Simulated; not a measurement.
C2H7BOSn at 11 levels of theory: results, times and hardware

C2H7BOSn (SMILES BC[C](=O)[SnH3]) has 12 atoms, and is taken here as neutral and with spin multiplicity 1. A run at the CCSD(T)/def2-TZVPP level (272 basis functions) needed 6.6 min, on 4 threads of an Arm Neoverse V1. Every run below took under ten minutes.

Neighbour distances include: Sn–C 2.22 Å, C–O 1.20 Å, C–C 1.50 Å, B–C 1.55 Å. Single points, run with an electronic-structure code. Settings: core potential. Each run used 4 threads of an Arm Neoverse V1.

Method      Basis                       Energy (hartree)  Correlation energy (hartree)  HOMO–LUMO gap (eV)  Dipole (D)  Wall time  Notes
LDA         def2-TZVPP (272 functions)  −392.87358        –                             2.45                –           1.8 s
BLYP-D4     def2-TZVPP (272 functions)  −394.69864        –                             2.59                –           3.0 s
B97M-V      def2-TZVPP (272 functions)  −394.79829        –                             3.16                –           13 s
r²SCAN-D4   def2-TZVPP (272 functions)  −394.77848        –                             3.17                2.26        6.5 s      also forces
HSE06-D4    def2-TZVPP (272 functions)  −394.58251        –                             4.05                –           4.3 s
PBE0-D4     def2-TZVPP (272 functions)  −394.59515        –                             4.83                –           3.9 s
r²SCANh-D4  def2-TZVPP (272 functions)  −394.75758        –                             4.00                –           7.0 s
PBE-QIDH    def2-TZVPP (272 functions)  −394.36243        –                             –                   –           8.5 s      8 frozen orbitals
MP2         def2-QZVPP (520 functions)  −393.97672        −1.25043                      –                   –           32 s       8 frozen orbitals
RPA@PBE     def2-TZVPP (272 functions)  −394.23711        −1.59077                      –                   –           9.0 s      8 frozen orbitals
CCSD(T)     def2-TZVPP (272 functions)  −393.78454        −1.06827                      –                   –           6.6 min    8 frozen orbitals

On like hardware and at like settings, PBE-QIDH/def2-TZVPP took about 4.9 times as long as LDA/def2-TZVPP, RPA@PBE/def2-TZVPP about 5.1 times and CCSD(T)/def2-TZVPP about 230 times. No ratio to LDA/def2-TZVPP is drawn for r²SCAN-D4/def2-TZVPP or MP2/def2-QZVPP, since the runs differ in settings.

The CCSD(T)/def2-TZVPP run was launched with:
    dft run in.yaml --threads 4 --pin off --events-out ev --progress --plain --max-ram 10444MiB

Each time is the wall time of a single run on a host shared with other jobs, which makes it rough. The program was a development build of December 2026, and later builds may differ in speed. Unless noted, its times include a search for a lower state from other starts. The results hold for the settings shown, and need not be converged.
